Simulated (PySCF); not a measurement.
# What PW91 and PBE0 cost for C6H9NO2

C6H9NO2 (SMILES CC(C)(C#N)COC=O) has 18 atoms, and is taken here as neutral and with spin multiplicity 1. A TDDFT calculation at the PBE0/def2-SVPD level (258 basis functions) finished in 71 s in PySCF, on 1 thread of an Arm Neoverse V2. Every run below took under five minutes.

Neighbour distances: C–O 1.19 to 1.43 Å, C–N 1.14 Å, C–C 1.45 to 1.54 Å, C–H 1.09 to 1.10 Å. TDDFT calculations with polarisability, run with PySCF 2.14.0 (with in-house routines). Settings: def2-SVPD (258 functions); density fitting. Each run used 1 thread of an Arm Neoverse V2.

| Method | Lowest singlet excitation (eV) | HOMO–LUMO gap (eV) | Wall time | Notes |
| --- | --- | --- | --- | --- |
| PW91 | 5.74 | 5.52 | 64 s | 6 singlets |
| PBE0 | 5.94 | 8.38 | 71 s | 6 singlets and 2 triplets; also fields on a grid |

No ratio is drawn from the two times, since the runs differ in settings.

Times are wall-clock times, each measured once on a host shared with other jobs, which makes it rough. Results belong to these settings; their convergence is not shown here.
